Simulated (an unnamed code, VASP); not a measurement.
# BeS: results and run times by method

The system is a crystal of composition BeS. A run at the G₀W₀@PBE level (4 atoms, 6×6×4 k mesh) needed 5.7 min in the unnamed code, on 2 threads of an Arm Neoverse V2.

Cell: 4 atoms, space group P6_3/mmc, edges of 3.300, 3.300 and 5.255 Å, angles of 90°, 90° and 120°, 12.39 Å³ per atom. Single points, run with the unnamed code. Settings: no spin polarisation.

| Method | Basis | k mesh | Gap (eV) | Pressure (GPa) | Correlation energy (eV/atom) | Wall time | Hardware | Notes |
| --- | --- | --- | --- | --- | --- | --- | --- | --- |
| PBE | PAW, 420 eV | 6×6×4 | 1.46 | −0.1 | – | 0.39 s | 4 threads, Arm Neoverse V1 | also forces and stress |
| r²SCAN | PAW, 500 eV | 9×9×4 | 1.81 | 0.0 | – | 2.1 s | 2 threads, Arm Neoverse V1 | also forces and stress |
| HSE06 | PAW, 420 eV | 6×6×4 | 2.26 | −1.8 | – | 36 s | 2 threads, Arm Neoverse V1 | also forces, stress and bands on a path |
| PBE0 | PAW, 420 eV | 6×6×4 | 2.98 | −1.7 | – | 35 s | 2 threads, Arm Neoverse V1 | also forces, stress, bands on a path and fields on a grid |
| RPA@PBE | norm-conserving potentials, 1800 eV | 6×6×2 | – | – | −7.157 | 8.4 min | 1 × NVIDIA H100 + 2 threads, AMD EPYC 7R13 (Zen 3) | response to 312 eV, extrapolated |
| G₀W₀@HSE06 | PAW, 420 eV | 6×6×4 | 2.52 | – | – | 2.7 min | 2 threads, Arm Neoverse V2 | 186 empty bands; screening to 140 eV; contour deformation |
| G₀W₀@LDA | PAW, 420 eV | 6×6×4 | 2.17 | – | – | 85 s | 2 threads, Arm Neoverse V2 | 186 empty bands; screening to 140 eV; contour deformation |
| G₀W₀@PBE | PAW, 420 eV | 6×6×4 | 2.29 | – | – | 5.7 min | 2 threads, Arm Neoverse V2 | 342 empty bands; screening to 210 eV; contour deformation |

No ratio to PBE is drawn for the higher levels, since the runs differ in hardware and settings. From PBE to HSE06 the gap goes from 1.46 to 2.26 eV. The 2.52 eV of G₀W₀@HSE06 is a quasiparticle gap; its starting point has 2.26 eV.

Starting cell: 4 atoms, space group P6_3/mmc, edges of 3.460, 3.460 and 7.704 Å, angles of 90°, 90° and 120°, 19.97 Å³ per atom. Relaxations of cell and atoms, computed with VASP 6.6.1. Settings: plane waves to 600 eV with PAW (Be, S); a 12×12×4 k mesh; no spin polarisation.

| Method | Relaxed volume (Å³/atom) | Gap (eV) |
| --- | --- | --- |
| PBEsol | 16.19 | 3.44 |
| r²SCAN | 18.15 | 4.45 |

The cell relaxes to 18.15 Å³ per atom with r²SCAN, against 16.19 with PBEsol.

Starting cell: 4 atoms, space group P6_3/mmc, edges of 3.300, 3.300 and 5.255 Å, angles of 90°, 90° and 120°, 12.39 Å³ per atom. Relaxation of cell and atoms, run with VASP 6.6.1. Settings: plane waves to 600 eV with PAW (Be, S); a 6×6×4 k mesh; no spin polarisation. HSE06 result: relaxed volume 12.18 Å³/atom, gap 2.23 eV.

The G₀W₀@PBE run was launched with `dft run input.yaml --threads 2 --pin off --max-ram 3686MiB --backend cpu --events-out ev --progress --plain --runs-dir out`.

Times are wall-clock times, each measured once on a shared host, where other jobs can slow it. Other jobs may have used the GPU too. The unnamed code was a development build of December 2026, and later builds may differ in speed. Gaps are read on the k mesh, which can miss the band edges. The results hold for the settings shown, and need not be converged.
